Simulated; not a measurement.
# Timings for CH8SiSn: r²SCAN and PBE0

CH8SiSn (SMILES C[SiH2][SnH3]) has 11 atoms, and is taken here as neutral and with spin multiplicity 3, which need not be its ground state. A run at the PBE0/def2-TZVPD level (208 basis functions) finished in 41 s, on 2 threads of an Arm Neoverse V1. Every run below took under a minute.

Neighbour distances include: Sn–Si 2.59 Å, Si–C 1.89 Å, Sn–H 1.72 Å, Si–H 1.49 Å. Single point, run with an electronic-structure code. Settings: def2-TZVPD (208 functions); unrestricted; core potential. PBE0 took 41 s on 2 threads of an Arm Neoverse V1. Result: energy −546.34171 hartree.

Another geometry was used too. Neighbour distances include: Sn–Si 2.52 Å, Si–C 1.89 Å, Sn–H 1.67 Å, Si–H 1.46 Å. Single point, computed with an electronic-structure code. Settings: def2-SVP (98 functions); unrestricted; no search from other starts; core potential. r²SCAN-D4 took 4.5 s on 2 threads of an Arm Neoverse V1. Result: energy −546.36393 hartree.

The PBE0/def2-TZVPD run was launched with `dft run input.yaml --threads 2 --pin off --max-ram 4350MiB --events-out events.jsonl --progress --plain --runs-dir runs`.

Each time is the wall time of a single run on a shared host, where other jobs can slow it. The times of the program are those of a development build of December 2026. Unless noted, its times include a search for a lower state from other starts. The results hold for the settings shown, and need not be converged.
